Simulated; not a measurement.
# The cost of calculations on C3H2P

C3H2P (SMILES C1=C2[P-]C12) has 6 atoms, and is taken here with a charge of −1 and with spin multiplicity 1. A run at the r²SCAN-D4/def2-SVPD level (100 basis functions) finished in 3.9 s, on 1 thread of an Intel Xeon at 2.5 GHz (Skylake/Cascade Lake).

Neighbour distances: C–P 1.79 Å, C–C 1.38 to 1.79 Å, C–H 1.08 to 1.10 Å. Single points, run with an electronic-structure code. Hardware for each run: 1 thread of an Intel Xeon at 2.5 GHz (Skylake/Cascade Lake).

| Method | Basis | Energy (hartree) | Wall time | Notes |
| --- | --- | --- | --- | --- |
| r²SCAN-D4 | def2-SVPD (100 functions) | −456.45436 | 3.9 s | no search from other starts |
| HF | STO-3G (26 functions) | −449.89553 | 0.39 s |  |

No cost ratio is given, since the runs differ in settings.

The r²SCAN-D4/def2-SVPD run was launched with `dft run input.yaml --threads 1 --pin off --max-ram 2610MiB --events-out events.jsonl --progress --plain --runs-dir runs`.

Times are wall-clock times, each measured once on a host shared with other jobs, which makes it rough. The times of the program are those of a development build of December 2026. Unless noted, its times include a search for a lower state from other starts. The results hold for the settings shown, and need not be converged.
